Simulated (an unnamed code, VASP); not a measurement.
# Timings for P2O5: PBE, HSE06 and more

The system is a crystal of composition P2O5. A run at the HSE06 level (14 atoms, 4×4×2 k mesh) finished in 81 s in the unnamed code, on 8 threads of an Intel Xeon Platinum 8259CL (Cascade Lake).

Cell: 14 atoms, space group Fdd2, edges of 4.893, 4.893 and 8.669 Å, angles of 100.1°, 100.1° and 112.1°, 13.04 Å³ per atom. Single points with forces and stress, run with the unnamed code. Settings: no spin polarisation.
- PBEsol (plane waves to 420 eV with PAW (an earlier set); 4×4×2 mesh): 5.5 s on 3 threads of an Intel Xeon at 2.3 GHz; gap 5.45 eV, pressure 0.0 GPa, largest force 0.000 eV/Å
- r²SCAN (plane waves to 500 eV with PAW (an earlier set); 6×6×4 mesh): 8.1 s on 8 threads of an Intel Xeon 6975P-C (Granite Rapids); gap 6.24 eV, pressure −3.1 GPa, largest force 0.568 eV/Å
- HSE06 (plane waves to 420 eV with PAW (an earlier set); 4×4×2 mesh): 81 s on 8 threads of an Intel Xeon Platinum 8259CL (Cascade Lake); gap 7.46 eV, pressure −3.8 GPa, largest force 0.968 eV/Å

No ratio to PBEsol is drawn for r²SCAN or HSE06, since the runs differ in hardware and settings. From PBEsol to HSE06 the gap goes from 5.45 to 7.46 eV.

Starting cell: 14 atoms, space group Fdd2, edges of 8.562, 4.835 and 9.108 Å, angles of 68°, 31.6° and 80.5°, 12.40 Å³ per atom. Relaxations of cell and atoms, computed with the unnamed code. Settings: a 6×6×6 k mesh; no spin polarisation.
- PBE (plane waves to 420 eV with PAW (an earlier set)): 31 s on 8 threads of an Intel Xeon 6975P-C (Granite Rapids); relaxed volume 13.56 Å³/atom, gap 5.21 eV
- r²SCAN (plane waves to 500 eV with PAW (an earlier set); also fields on a grid): 43 s on 8 threads of an AMD EPYC 9R45 (Zen 5); relaxed volume 12.65 Å³/atom, gap 6.40 eV

No ratio is drawn from the two times, since the runs differ in hardware and settings.

Another cell: 14 atoms, space group Fdd2, edges of 8.604, 4.861 and 9.138 Å, angles of 68.1°, 31.6° and 80.3°, 12.65 Å³ per atom. Single point with forces and stress, computed with VASP 6.6.1. Settings: plane waves to 520 eV with PAW (O, P); a 2×2×2 k mesh; no spin polarisation. HSE06 (PRECFOCK = Fast) result: gap 7.58 eV, pressure −2.1 GPa, largest force 0.563 eV/Å.

The forces show that the atoms are well away from equilibrium.

The HSE06 (unnamed code) run was launched with `dft run input.yaml --threads 8 --pin off --max-ram 22528MiB --backend cpu --events-out ev --progress --plain --runs-dir out`.

Each time is the wall time of a single run on a host shared with other jobs, which makes it rough. The unnamed code was a development build of December 2026, and later builds may differ in speed. Gaps are read on the k mesh, which can miss the band edges. The 2×2×2 mesh is coarse, and a denser one would cost more. The results hold for the settings shown, and need not be converged.
